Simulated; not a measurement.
# The cost of calculations on MnIn31P32

The system is a supercell of composition MnIn31P32. A run at the HSE06 level (64 atoms, 1×1×1 shifted k mesh) needed 30 s, on one NVIDIA GB200 GPU and 8 threads of an Arm Neoverse V2. Every run below took under a minute.

Cell: 64 atoms, edges of 11.756 Å, angles of 90°, 25.39 Å³ per atom. Single point with forces, populations and analysis of states, run with an electronic-structure code. Settings: plane waves to 420 eV with PAW; a 1×1×1 shifted k mesh; no spin polarisation; symmetry off. HSE06 took 30 s on one NVIDIA GB200 GPU and 8 threads of an Arm Neoverse V2. Result: gap 1.89 eV, largest force 0.859 eV/Å.

The forces show that the atoms are well away from equilibrium.

Starting cell: 64 atoms, edges of 11.756 Å, angles of 90°, 25.39 Å³ per atom. Its atoms' positions may differ from those above. Relaxation of the atoms, computed with an electronic-structure code. Further output: populations. Settings: plane waves to 420 eV with PAW; a 1×1×1 shifted k mesh; spin-polarised; symmetry off. PBEsol took 7.3 s on one NVIDIA GB200 GPU and 8 threads of an Arm Neoverse V2. Result: no gap, net moment 4.00 μB.

The HSE06 run was launched with `dft run in.yaml --threads 8 --pin off --max-ram 118750MiB --runs-dir r --events-out ev --progress --plain --backend cuda --devices 0, --max-vram 170GiB`.

Times are wall-clock times, each measured once on a shared host, where other jobs can slow it. Other jobs may have used the GPU too. The times of the program are those of a development build of December 2026. With spin, its times can include a search for a lower state. Gaps lie between the cell's highest filled and lowest empty level on the k mesh. The 1×1×1 mesh is coarse, and a denser one would cost more. The results hold for the settings shown, and need not be converged.
